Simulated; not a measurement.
# How long does CCSD(T) take for SiOClF?

SiOClF has 4 atoms, and is taken here as neutral and with spin multiplicity 1. A run at the CCSD(T)/def2-SVP level (64 basis functions) finished in 1.7 s, on 1 thread of an Arm Neoverse V1. Every run below took under ten seconds.

Neighbour distances: Si–Cl 2.03 Å, Si–F 1.60 Å, Si–O 1.52 Å. Single points, computed with an electronic-structure code. Settings: def2-SVP (64 functions). Hardware for each run: 1 thread of an Arm Neoverse V1.

| Method | Energy (hartree) | Correlation energy (hartree) | Wall time | Notes |
| --- | --- | --- | --- | --- |
| BLYP | −924.46644 | – | 1.0 s |  |
| PBE | −923.98039 | – | 1.0 s |  |
| r²SCAN | −924.35395 | – | 2.9 s |  |
| HF | −922.44412 | – | 0.38 s |  |
| B3LYP | −924.50961 | – | 1.4 s |  |
| PBE0-D4 | −924.03685 | – | 1.4 s |  |
| ωB97M-V | −924.40566 | – | 7.5 s |  |
| B2PLYP | −924.08076 | – | 2.3 s | 12 frozen orbitals |
| MP2 | −923.03890 | −0.59478 | 0.59 s | 12 frozen orbitals |
| RPA@PBE | −923.28721 | −0.88972 | 2.0 s | 12 frozen orbitals |
| CCSD(T) | −923.06580 | −0.62168 | 1.7 s | 12 frozen orbitals |

On like hardware and at like settings, ωB97M-V took about 7.3 times as long as BLYP, B2PLYP about 2.2 times and RPA@PBE about 1.9 times. No ratio to BLYP is drawn for MP2 or CCSD(T), because of different settings or a very short run. MP2 gives 96 % of the correlation energy of CCSD(T).

The CCSD(T) run was launched with `dft run run.yaml --threads 1 --pin off --max-ram 3480MiB --events-out events.jsonl --progress --plain --runs-dir runs`.

Each time is the wall time of a single run on a shared host, where other jobs can slow it. The program was a development build of December 2026, and later builds may differ in speed. Unless noted, its times include a search for a lower state from other starts. The results hold for the settings shown, and need not be converged.
